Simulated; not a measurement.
# What HF and r²SCAN cost for BSiNH3F

BSiNH3F (SMILES [NH2+]=B[SiH]F) has 7 atoms, and is taken here with a charge of +1 and with spin multiplicity 2. A run at the r²SCAN-D4/def2-SVP level (75 basis functions) needed 1.9 s, on 1 thread of an Intel Xeon 6975P-C (Granite Rapids). Every run below took under ten seconds.

Neighbour distances include: Si–F 1.59 Å, B–Si 1.87 Å, B–N 1.33 Å, Si–H 1.44 Å. Single points, computed with an electronic-structure code. Settings: unrestricted. Each one ran with 1 thread of an Intel Xeon 6975P-C (Granite Rapids).

| Method | Basis | Energy (hartree) | Wall time | Notes |
| --- | --- | --- | --- | --- |
| r²SCAN-D4 | def2-SVP (75 functions) | −470.13138 | 1.9 s | no search from other starts |
| HF | STO-3G (27 functions) | −463.29309 | 0.22 s |  |

No cost ratio is given, since the runs differ in settings.

The r²SCAN-D4/def2-SVP run was launched with `dft run input.yaml --threads 1 --pin off --max-ram 2610MiB --events-out events.jsonl --progress --plain --runs-dir runs`.

Times are wall-clock times, each measured once on a host shared with other jobs, which makes it rough. The times of the program are those of a development build of December 2026. Unless noted, its times include a search for a lower state from other starts. The results hold for the settings shown, and need not be converged.
